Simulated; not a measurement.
How long does r²SCAN take for Nb3Os?

The system is a crystal of composition Nb3Os. A relaxation of cell and atoms at the r²SCAN level (8 atoms, 8×8×8 k mesh) took 3.4 min, on 1 thread of an Arm Neoverse V2. Every run below took under five minutes.

Starting cell: 8 atoms, space group Pm-3n, edges of 5.171 Å, angles of 90°, 17.28 Å³ per atom. Relaxations of cell and atoms, computed with an electronic-structure code. Settings: an 8×8×8 k mesh; no spin polarisation. Each one ran with 1 thread of an Arm Neoverse V2.

Method  Basis        Relaxed volume (Å³/atom)  Gap (eV)  Wall time
PBE     PAW, 420 eV  17.20                     none      66 s
r²SCAN  PAW, 500 eV  17.04                     none      3.4 min

No cost ratio is given, since the runs differ in settings.

The r²SCAN run was launched with:
    dft run input.yaml --threads 1 --pin off --max-ram 2560MiB --backend cpu --events-out ev --progress --plain --runs-dir out

Times are wall-clock times, each measured once on a shared host, where other jobs can slow it. The times of the program are those of a development build of December 2026. Results belong to these settings; their convergence is not shown here.
